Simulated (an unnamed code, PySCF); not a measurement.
# Timings for C5H7FO2Si: r²SCAN, CCSD(T) and more

C5H7FO2Si (SMILES O=C1OCCC=C1[SiH2]F) has 16 atoms, and is taken here as neutral and with spin multiplicity 1. A run at the CCSD(T)/def2-SVP level (165 basis functions) finished in 75 s in the unnamed code, on 4 threads of an Arm Neoverse V1.

Neighbour distances include: Si–F 1.64 Å, Si–C 1.88 Å, C–O 1.21 to 1.43 Å, C–C 1.35 to 1.52 Å. Single points, run with the unnamed code. Each one ran with 4 threads of an Arm Neoverse V1.

| Method | Basis | Energy (hartree) | Correlation energy (hartree) | Wall time | Notes |
| --- | --- | --- | --- | --- | --- |
| MP2 | def2-TZVPP (388 functions) | −733.39389 | −1.62179 | 20 s | 13 frozen orbitals |
| CCSD(T) | def2-SVP (165 functions) | −732.53768 | −1.39508 | 75 s | 13 frozen orbitals |

No cost ratio is given, since the runs differ in settings.

Another geometry was used too. Neighbour distances include: Si–F 1.62 Å, Si–C 1.88 Å, C–O 1.21 to 1.42 Å, C–C 1.33 to 1.53 Å. NMR calculation with field gradients and fields on a grid, computed with PySCF 2.14.0 (with in-house routines). Settings: pcSseg-1 (195 functions); density fitting; PBE0. Result: mean C shielding 73.2 ppm, mean H shielding 27.16 ppm, HOMO–LUMO gap 6.37 eV.

Another geometry was used too. Neighbour distances include: Si–F 1.62 Å, Si–C 1.88 Å, C–O 1.21 to 1.42 Å, C–C 1.33 to 1.52 Å. Single point, computed with the unnamed code. Settings: def2-SVP (165 functions); no search from other starts. r²SCAN-D4 took 2.5 s on 4 threads of an Arm Neoverse V1. Result: energy −733.90221 hartree.

The CCSD(T)/def2-SVP run was launched with `dft run input.yaml --threads 4 --pin off --max-ram 7830MiB --events-out events.jsonl --progress --plain --runs-dir runs`.

Each time is the wall time of a single run on a shared host, where other jobs can slow it. The times of the unnamed code are those of a development build of December 2026. Unless noted, its times include a search for a lower state from other starts. Results belong to these settings; their convergence is not shown here.
